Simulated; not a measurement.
C4H8S2 at 2 levels of theory: results, times and hardware

C4H8S2 has 14 atoms, and is taken here with a charge of −1 and with spin multiplicity 2. A run at the RPA@PBE/3-21G level (78 basis functions) finished in 2.5 s, on 4 threads of an Intel Xeon 6975P-C (Granite Rapids). Every run below took under a minute.

Neighbour distances: C–S 1.80 Å, C–C 1.52 Å, C–H 1.09 to 1.10 Å. Single point, computed with an electronic-structure code. Settings: 3-21G (78 functions); unrestricted. RPA@PBE (14 frozen orbitals) took 2.5 s on 4 threads of an Intel Xeon 6975P-C (Granite Rapids). Result: energy −947.00497 hartree, correlation energy −0.82053 hartree.

Another geometry was used too. Neighbour distances: C–S 1.80 to 1.81 Å, C–C 1.53 Å, C–H 1.09 Å. Single point, run with an electronic-structure code. Settings: cc-pVDZ (132 functions); unrestricted. MP2 (14 frozen orbitals) took 28 s on 1 thread of an Arm Neoverse V2. Result: energy −951.91168 hartree, correlation energy −0.86202 hartree.

The RPA@PBE/3-21G run was launched with:
    dft run run.yaml --threads 4 --pin off --max-ram 12180MiB --events-out events.jsonl --progress --plain --runs-dir runs

Times are wall-clock times, each measured once on a host shared with other jobs, which makes it rough. The program was a development build of December 2026, and later builds may differ in speed. Unless noted, its times include a search for a lower state from other starts. Results belong to these settings; their convergence is not shown here.
